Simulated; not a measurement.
# What PBE and MP2 cost for C11H20AlN

C11H20AlN has 33 atoms, and is taken here as neutral and with spin multiplicity 1. A run at the MP2/def2-SVP level (286 basis functions) needed 12 s, on 4 threads of an Arm Neoverse V2, building on an earlier run. Every run below took under a minute.

Neighbour distances include: Al–N 2.07 Å, Al–C 2.01 Å, C–N 1.35 Å, C–C 1.40 to 1.54 Å. Single points, run with an electronic-structure code. Settings: no search from other starts. Each run used 4 threads of an Arm Neoverse V2.

| Method | Basis | Energy (hartree) | Correlation energy (hartree) | HOMO–LUMO gap (eV) | Dipole (D) | Wall time | Notes |
| --- | --- | --- | --- | --- | --- | --- | --- |
| PBE-D4 | def2-SVP (286 functions) | −727.22696 | – | 1.93 | – | 6.5 s | started from an earlier run |
| r²SCAN-D4 | def2-TZVP (529 functions) | −728.28881 | – | 2.26 | 6.44 | 27 s | started from an earlier run; also forces |
| HF | 6-31G (161 functions) | −724.35872 | – | 10.55 | – | 2.5 s |  |
| B3LYP-D4 | 6-31G (161 functions) | −728.35535 | – | 3.65 | – | 4.7 s |  |
| PBE0-D4 | def2-SVP (286 functions) | −727.32443 | – | 3.95 | – | 11 s | started from an earlier run |
| MP2 | def2-SVP (286 functions) | −725.91743 | −1.76285 | – | – | 12 s | 17 frozen orbitals; started from an earlier run |

With matching settings and hardware, B3LYP-D4/6-31G took about 1.9 times as long as HF/6-31G. No ratio to HF/6-31G is drawn for PBE0-D4/def2-SVP or MP2/def2-SVP, since the runs differ in settings.

The MP2/def2-SVP run was launched with `dft run in.yaml --threads 4 --pin off --events-out ev --progress --plain --max-ram 6963MiB`.

Times are wall-clock times, each measured once on a host shared with other jobs, which makes it rough. The program was a development build of December 2026, and later builds may differ in speed. The results hold for the settings shown, and need not be converged.
